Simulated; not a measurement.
The cost of calculations on Si3H3OF

Si3H3OF has 8 atoms, and is taken here as neutral and with spin multiplicity 1. A run at the r²SCAN-D4/def2-SVP level (97 basis functions) needed 1.6 s, on 1 thread of an Intel Xeon 6975P-C (Granite Rapids). Every run below took under ten seconds.

Neighbour distances: Si–Si 2.28 to 2.32 Å, Si–F 1.64 Å, Si–O 1.51 Å, Si–H 1.47 Å. Single points, computed with an electronic-structure code. Hardware for each run: 1 thread of an Intel Xeon 6975P-C (Granite Rapids).

Method     Basis                    Energy (hartree)  HOMO–LUMO gap (eV)  Wall time  Notes
r²SCAN-D4  def2-SVP (97 functions)  −1044.76453       1.46                1.6 s      no search from other starts
HF         STO-3G (40 functions)    −1030.31466       –                   0.22 s

No cost ratio is given, since the runs differ in settings.

The r²SCAN-D4/def2-SVP run was launched with:
    dft run input.yaml --threads 1 --pin off --max-ram 2610MiB --events-out events.jsonl --progress --plain --runs-dir runs

Each time is the wall time of a single run on a shared host, where other jobs can slow it. The times of the program are those of a development build of December 2026. Unless noted, its times include a search for a lower state from other starts. The results hold for the settings shown, and need not be converged.
